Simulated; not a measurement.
# CH4BMgO: results and run times by method

CH4BMgO has 8 atoms, and is taken here with a charge of +1 and with spin multiplicity 1. A run at the CCSD(T)/def2-TZVPP level (181 basis functions) took 18 s, on 2 threads of an Intel Xeon 6975P-C (Granite Rapids). Every run below took under a minute.

Neighbour distances include: Mg–O 1.99 Å, Mg–C 2.43 Å, C–O 1.42 Å, B–C 1.41 Å. Single points, run with an electronic-structure code. Settings: def2-TZVPP (181 functions). Each run used 2 threads of an Intel Xeon 6975P-C (Granite Rapids).

| Method | Energy (hartree) | Correlation energy (hartree) | HOMO–LUMO gap (eV) | Wall time | Notes |
| --- | --- | --- | --- | --- | --- |
| PBE-D4 | −340.08581 | – | – | 1.1 s |  |
| r²SCAN-D4 | −340.27885 | – | – | 1.6 s |  |
| B3LYP-D4 | −340.42537 | – | – | 1.4 s |  |
| PBE0-D4 | −340.11493 | – | 4.42 | 1.3 s |  |
| ωB97M-V | −340.32016 | – | – | 3.9 s |  |
| CCSD(T) | −339.84322 | −0.73529 | – | 18 s | 4 frozen orbitals |

At the same numerical settings on the same kind of machine, r²SCAN-D4 took about 1.5 times as long as PBE-D4, ωB97M-V about 3.7 times and CCSD(T) about 17 times.

The CCSD(T) run was launched with `dft run in.yaml --threads 2 --pin off --events-out ev --progress --plain --max-ram 4352MiB`.

Each time is the wall time of a single run on a host shared with other jobs, which makes it rough. The program was a development build of December 2026, and later builds may differ in speed. Unless noted, its times include a search for a lower state from other starts. Results belong to these settings; their convergence is not shown here.
